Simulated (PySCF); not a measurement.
# C7H10O3: results and run times by method

C7H10O3 (SMILES CC(=O)OC1=COCCC1) has 20 atoms, and is taken here as neutral and with spin multiplicity 1. A run at the PBE0/def2-SVPD level (289 basis functions) took 62 s in PySCF, on 1 thread of an Intel Xeon at 2.7 GHz. Every run below took under five minutes.

Neighbour distances: C–O 1.20 to 1.41 Å, C–C 1.35 to 1.52 Å, C–H 1.09 to 1.11 Å. NMR calculation with field gradients, computed with PySCF 2.14.0 (with in-house routines). Settings: pcSseg-1 (220 functions); density fitting; continuum solvent, chloroform. WP04 took 86 s on 1 thread of an Intel Xeon at 2.7 GHz. Result: mean C shielding 85.7 ppm, mean H shielding 28.60 ppm, HOMO–LUMO gap 4.96 eV.

The geometry is the same as above. Single point, computed with PySCF 2.14.0 (with in-house routines). Settings: def2-SVPD (289 functions); density fitting; continuum solvent, chloroform. PBE0 took 62 s on 1 thread of an Intel Xeon at 2.7 GHz. Result: energy −497.53616 hartree, HOMO–LUMO gap 6.03 eV, dipole 4.25 D.

Each time is the wall time of a single run on a shared host, where other jobs can slow it. Results belong to these settings; their convergence is not shown here.
